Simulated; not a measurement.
# How long does CCSD(T) take for C5H10O2?

C5H10O2 (SMILES CCC(=O)COC) has 17 atoms, and is taken here as neutral and with spin multiplicity 1. A run at the CCSD(T)/def2-SVP level (148 basis functions) finished in 1.9 min, on 2 threads of an Intel Xeon at 2.5 GHz (Skylake/Cascade Lake). Every run below took under five minutes.

Neighbour distances: C–O 1.21 to 1.40 Å, C–C 1.51 to 1.53 Å, C–H 1.10 to 1.11 Å. Single points, run with an electronic-structure code. Each one ran with 2 threads of an Intel Xeon at 2.5 GHz (Skylake/Cascade Lake).

| Method | Basis | Energy (hartree) | Correlation energy (hartree) | Wall time | Notes |
| --- | --- | --- | --- | --- | --- |
| MP2 | def2-TZVPP (357 functions) | −346.32273 | −1.31397 | 41 s | 7 frozen orbitals |
| CCSD(T) | def2-SVP (148 functions) | −345.77466 | −1.16164 | 1.9 min | 7 frozen orbitals |

No cost ratio is given, since the runs differ in settings.

Another geometry was used too. Neighbour distances: C–O 1.20 to 1.41 Å, C–C 1.51 to 1.53 Å, C–H 1.09 to 1.10 Å. Single point, run with an electronic-structure code. Settings: def2-SVP (148 functions); no search from other starts. r²SCAN-D4 took 6.3 s on 2 threads of an Intel Xeon at 2.5 GHz (Skylake/Cascade Lake). Result: energy −346.52179 hartree, HOMO–LUMO gap 4.22 eV.

The CCSD(T)/def2-SVP run was launched with `dft run input.yaml --threads 2 --pin off --max-ram 5220MiB --events-out events.jsonl --progress --plain --runs-dir runs`.

Times are wall-clock times, each measured once on a shared host, where other jobs can slow it. The program was a development build of December 2026, and later builds may differ in speed. Unless noted, its times include a search for a lower state from other starts. The results hold for the settings shown, and need not be converged.
